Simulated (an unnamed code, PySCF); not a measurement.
# C5H9OP: results and run times by method

C5H9OP (SMILES C=CC1C[PH](=O)C1) has 16 atoms, and is taken here as neutral and with spin multiplicity 1.

Neighbour distances include: P–O 1.46 Å, C–P 1.84 Å, C–C 1.32 to 1.55 Å, P–H 1.39 Å. Single points, run with the unnamed code. Each one ran with 4 threads of an Arm Neoverse V1.
- r²SCAN-D4 (def2-SVP, 147 functions; no search from other starts): 2.2 s; energy −611.99938 hartree
- HF (STO-3G, 48 functions): 0.20 s; energy −602.85910 hartree

No ratio is drawn from the two times, since the runs differ in settings.

Neighbour distances include: P–O 1.46 Å, C–P 1.84 Å, C–C 1.32 to 1.55 Å, P–H 1.39 Å. NMR calculation with field gradients, run with PySCF 2.14.0 (with in-house routines). Settings: pcSseg-1 (171 functions); density fitting; PBE0. Result: mean C shielding 108.2 ppm, mean H shielding 27.73 ppm, HOMO–LUMO gap 7.47 eV.

The r²SCAN-D4/def2-SVP run was launched with `dft run input.yaml --threads 4 --pin off --max-ram 7830MiB --events-out events.jsonl --progress --plain --runs-dir runs`.

Each time is the wall time of a single run on a host shared with other jobs, which makes it rough. The times of the unnamed code are those of a development build of December 2026. Unless noted, its times include a search for a lower state from other starts. The results hold for the settings shown, and need not be converged.
